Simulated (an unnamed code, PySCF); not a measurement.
C5H10O2: results and run times by method

C5H10O2 (SMILES COC(=O)C(C)C) has 17 atoms, and is taken here as neutral and with spin multiplicity 1.

Neighbour distances: C–O 1.20 to 1.42 Å, C–C 1.51 to 1.53 Å, C–H 1.09 Å. Single points, run with the unnamed code. Settings: def2-TZVPP. Each run used 4 threads of an AMD EPYC 9R45 (Zen 5).

Method     Energy (hartree)  Wall time  Notes
LDA        −344.23704        0.89 s
PBE-D4     −346.73803        1.3 s
r²SCAN-D4  −346.96446        2.2 s
B3LYP-D4   −347.18406        1.8 s
PBE0-D4    −346.76409        1.8 s
ωB97M-V    −347.00827        4.5 s
B2PLYP     −346.87328        4.2 s      7 frozen orbitals

At the same numerical settings on the same kind of machine, r²SCAN-D4 took about 1.7 times as long as PBE-D4, ωB97M-V about 3.4 times and B2PLYP about 3.2 times.

Neighbour distances: C–O 1.20 to 1.42 Å, C–C 1.51 to 1.53 Å, C–H 1.09 Å. NMR calculations, run with PySCF 2.14.0 (with in-house routines). Settings: pcSseg-2 (392 functions); density fitting. Hardware for each run: 2 threads of an AMD EPYC 9R45 (Zen 5).

Method  Mean C shielding (ppm)  Mean H shielding (ppm)  HOMO–LUMO gap (eV)
KT3     120.6                   29.61                   5.65
B97-2   120.9                   29.63                   7.85

The B2PLYP/def2-TZVPP run was launched with:
    dft run input.yaml --threads 4 --pin off --max-ram 10240MiB --backend cpu --events-out ev --progress --plain --runs-dir out

Times are wall-clock times, each measured once on a shared host, where other jobs can slow it. The times of the unnamed code are those of a development build of December 2026. Unless noted, its times include a search for a lower state from other starts. The results hold for the settings shown, and need not be converged.
